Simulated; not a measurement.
# The cost of calculations on C33H18N2S6

C33H18N2S6 (SMILES CN(C)c1cc2cc3sc(-c4cc5cc6sc(-c7cc8cc9sc(C#N)cc9cc8s7)cc6cc5s4)cc3cc2s1) has 59 atoms, and is taken here as neutral and with spin multiplicity 1. A run at the PBE-QIDH/def2-SVP level (688 basis functions) finished in 8.0 s, on one NVIDIA H100 GPU and 2 threads of an AMD EPYC 7R13 (Zen 3), building on an earlier run. Every run below took under ten seconds.

Neighbour distances: C–S 1.75 to 1.78 Å, C–N 1.18 to 1.45 Å, C–C 1.38 to 1.44 Å, C–H 1.10 to 1.12 Å. Single points, run with an electronic-structure code. Settings: no search from other starts; density fitting. Hardware for each run: one NVIDIA H100 GPU and 2 threads of an AMD EPYC 7R13 (Zen 3).

| Method | Basis | Energy (hartree) | HOMO–LUMO gap (eV) | Dipole (D) | Wall time | Notes |
| --- | --- | --- | --- | --- | --- | --- |
| PBE-D4 | def2-SVP (688 functions) | −3762.73174 | 1.41 | 13.28 | 7.5 s | started from an earlier run; also forces |
| revPBE-D4 | def2-SVP (688 functions) | −3764.86491 | 1.41 | – | 6.5 s | started from an earlier run |
| r²SCAN-D4 | def2-SVP (688 functions) | −3764.42665 | 1.53 | 13.56 | 9.0 s | started from an earlier run; also forces |
| HF | def2-SVP (688 functions) | −3752.39442 | 6.95 | – | 5.5 s | started from an earlier run |
| B3LYP-D4 | 6-31G (429 functions) | −3766.62074 | 2.43 | – | 4.9 s |  |
| PBE0-D4 | def2-SVP (688 functions) | −3762.98884 | 2.66 | – | 5.0 s | started from an earlier run |
| PBE-QIDH | def2-SVP (688 functions) | −3761.68359 | – | – | 8.0 s | 65 frozen orbitals; started from an earlier run |

No ratio to PBE-D4/def2-SVP is drawn for the higher levels, because of different settings or a start from an earlier run.

The PBE-QIDH/def2-SVP run was launched with `dft run in.yaml --threads 2 --pin off --events-out ev --progress --plain --max-ram 22528MiB --backend cuda --devices 0, --max-vram 18GiB`.

Times are wall-clock times, each measured once on a host shared with other jobs, which makes it rough. Other jobs may have used the GPU too. The program was a development build of December 2026, and later builds may differ in speed. Results belong to these settings; their convergence is not shown here.
